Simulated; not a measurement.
# What PBE and RPA@PBE cost for K4Br4

K4Br4 has 8 atoms, and is taken here as neutral and with spin multiplicity 1. A run at the RPA@PBE/def2-SVP level (224 basis functions) took 14 s, on 4 threads of an Arm Neoverse V2, building on an earlier run.

Neighbour distances: K–Br 3.02 Å. Single points, run with an electronic-structure code. Settings: no search from other starts. Hardware for each run: 4 threads of an Arm Neoverse V2.

| Method | Basis | Energy (hartree) | Correlation energy (hartree) | HOMO–LUMO gap (eV) | Wall time | Notes |
| --- | --- | --- | --- | --- | --- | --- |
| PBE-D4 | def2-SVP (224 functions) | −12692.81437 | – | 4.00 | 5.5 s | started from an earlier run |
| r²SCAN-D4 | def2-TZVP (324 functions) | −12696.61058 | – | 5.09 | 19 s | started from an earlier run |
| HF | STO-3G (124 functions) | −12551.53304 | – | 11.29 | 1.4 s |  |
| PBE0-D4 | def2-SVP (224 functions) | −12693.38564 | – | 5.77 | 9.5 s | started from an earlier run |
| MP2 | def2-SVP (224 functions) | −12686.37667 | −1.13330 | – | 8.5 s | 56 frozen orbitals; started from an earlier run |
| RPA@PBE | def2-SVP (224 functions) | −12686.82380 | −1.62393 | – | 14 s | 56 frozen orbitals; started from an earlier run |

No ratio to PBE-D4/def2-SVP is drawn for the higher levels, because of different settings or a start from an earlier run.

The RPA@PBE/def2-SVP run was launched with `dft run in.yaml --threads 4 --pin off --events-out ev --progress --plain --max-ram 4787MiB`.

Each time is the wall time of a single run on a host shared with other jobs, which makes it rough. The times of the program are those of a development build of December 2026. The results hold for the settings shown, and need not be converged.
